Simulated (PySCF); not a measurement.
# The cost of calculations on C7H10NP

C7H10NP (SMILES CCC=Pn1cccc1) has 19 atoms, and is taken here as neutral and with spin multiplicity 1. An NMR calculation at the PBE0/pcSseg-1 level (210 basis functions) took 26 s in PySCF, on 1 thread of an Intel Xeon 6975P-C (Granite Rapids). Every run below took under a minute.

Neighbour distances include: P–N 1.75 Å, C–P 1.67 Å, C–N 1.38 Å, C–C 1.37 to 1.53 Å. NMR calculations, run with PySCF 2.14.0 (with in-house routines). Settings: pcSseg-1 (210 functions); density fitting. Each one ran with 1 thread of an Intel Xeon 6975P-C (Granite Rapids).
- PBE: 36 s; mean C shielding 78.3 ppm, mean H shielding 26.97 ppm, HOMO–LUMO gap 2.79 eV
- PBE0 (continuum solvent, acetonitrile): 26 s; mean C shielding 79.9 ppm, mean H shielding 26.82 ppm, HOMO–LUMO gap 4.85 eV

No ratio is drawn from the two times, since the runs differ in settings.

Times are wall-clock times, each measured once on a host shared with other jobs, which makes it rough. The results hold for the settings shown, and need not be converged.
